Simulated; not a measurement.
C6H6NPSi at 2 levels of theory: results, times and hardware

C6H6NPSi (SMILES N#Cc1ccc([SiH3])cp1) has 15 atoms, and is taken here as neutral and with spin multiplicity 1. A run at the r²SCAN-D4/def2-SVP level (164 basis functions) needed 6.3 s, on 2 threads of an Intel Xeon Platinum 8259CL (Cascade Lake).

Neighbour distances include: C–P 1.73 to 1.75 Å, Si–C 1.90 Å, C–N 1.15 Å, C–C 1.38 to 1.41 Å. Single points, computed with an electronic-structure code. Each run used 2 threads of an Intel Xeon Platinum 8259CL (Cascade Lake).

Method     Basis                     Energy (hartree)  HOMO–LUMO gap (eV)  Wall time  Notes
r²SCAN-D4  def2-SVP (164 functions)  −917.18394        3.83                6.3 s      no search from other starts
HF         STO-3G (59 functions)     −904.14425        –                   1.1 s

No cost ratio is given, since the runs differ in settings.

The r²SCAN-D4/def2-SVP run was launched with:
    dft run input.yaml --threads 2 --pin off --max-ram 5220MiB --events-out events.jsonl --progress --plain --runs-dir runs

Times are wall-clock times, each measured once on a host shared with other jobs, which makes it rough. The program was a development build of December 2026, and later builds may differ in speed. Unless noted, its times include a search for a lower state from other starts. The results hold for the settings shown, and need not be converged.
